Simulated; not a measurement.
# How long does CCSD(T) take for GaAlBSiH6?

GaAlBSiH6 has 10 atoms, and is taken here with a charge of +1 and with spin multiplicity 1. A run at the CCSD(T)/def2-SVP level (112 basis functions) took 8.7 s, on 2 threads of an Intel Xeon Platinum 8259CL (Cascade Lake). Every run below took under a minute.

Neighbour distances include: Ga–B 1.99 Å, Al–Si 2.34 Å, B–Si 2.09 Å, Al–B 2.17 Å. Single points, computed with an electronic-structure code. Hardware for each run: 2 threads of an Intel Xeon Platinum 8259CL (Cascade Lake).
- PBE0 (def2-TZVPD, 231 functions; also forces): 12 s; energy −2484.44204 hartree, HOMO–LUMO gap 4.16 eV
- MP2 (def2-TZVPP, 247 functions; 20 frozen orbitals): 9.6 s; energy −2482.54761 hartree, correlation energy −0.52971 hartree
- CCSD(T) (def2-SVP, 112 functions; 20 frozen orbitals): 8.7 s; energy −2482.07715 hartree, correlation energy −0.52106 hartree

No ratio to PBE0/def2-TZVPD is drawn for MP2/def2-TZVPP or CCSD(T)/def2-SVP, since the runs differ in settings.

The CCSD(T)/def2-SVP run was launched with `dft run input.yaml --threads 2 --pin off --max-ram 4350MiB --events-out events.jsonl --progress --plain --runs-dir runs`.

Each time is the wall time of a single run on a host shared with other jobs, which makes it rough. The program was a development build of December 2026, and later builds may differ in speed. Unless noted, its times include a search for a lower state from other starts. Results belong to these settings; their convergence is not shown here.
